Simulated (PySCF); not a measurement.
Timings for C5H9BO2: PBE0 and B3LYP

C5H9BO2 (SMILES C=CCC=CB(O)O) has 17 atoms, and is taken here as neutral and with spin multiplicity 1. An NMR calculation at the B3LYP/pcSseg-1 level (181 basis functions) finished in 21 s in PySCF, on 1 thread of an Arm Neoverse V1.

Neighbour distances include: B–O 1.36 to 1.37 Å, C–C 1.33 to 1.50 Å, B–C 1.56 Å, O–H 0.96 Å. NMR calculations, run with PySCF 2.14.0 (with in-house routines). Settings: pcSseg-1 (181 functions); density fitting. Hardware for each run: 1 thread of an Arm Neoverse V1.

Method  Mean C shielding (ppm)  Mean H shielding (ppm)  HOMO–LUMO gap (eV)  Wall time  Notes
B3LYP   59.0                    26.66                   6.23                21 s
PBE0    64.2                    26.25                   6.73                22 s       continuum solvent, chloroform

No cost ratio is given, since the runs differ in settings.

Times are wall-clock times, each measured once on a shared host, where other jobs can slow it. The results hold for the settings shown, and need not be converged.
